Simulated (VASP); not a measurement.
# How long does r²SCAN take for La4B20?

The system is a slab of composition La4B20. A run at the r²SCAN level (24 atoms, 8×6×1 k mesh) took 1.9 h in VASP, with 1 MPI rank on an Intel Xeon.

Cell: 24 atoms, edges of 4.155, 5.876 and 23.814 Å, angles of 90°. Single points with forces and stress, computed with VASP 6.6.1. Settings: an 8×6×1 k mesh; no spin polarisation. Each run used 1 MPI rank on an Intel Xeon.

| Method | Basis | Gap (eV) | Largest force (eV/Å) | Wall time | Notes |
| --- | --- | --- | --- | --- | --- |
| PBE | PAW (B, La), 420 eV | none | 2.052 | 23 min | also fields on a grid |
| r²SCAN | PAW (B, La), 460 eV | none | 2.016 | 1.9 h |  |

No ratio is drawn from the two times, since the runs differ in settings. The forces show that the atoms are well away from equilibrium. The time of r²SCAN includes a first step with PBE, which took 24 min.

Each step of the r²SCAN run was launched with `mpirun -np 1 vasp_std > vasp.out`.

Times are wall-clock times, each measured once on a host shared with other jobs, which makes it rough. Results belong to these settings; their convergence is not shown here.
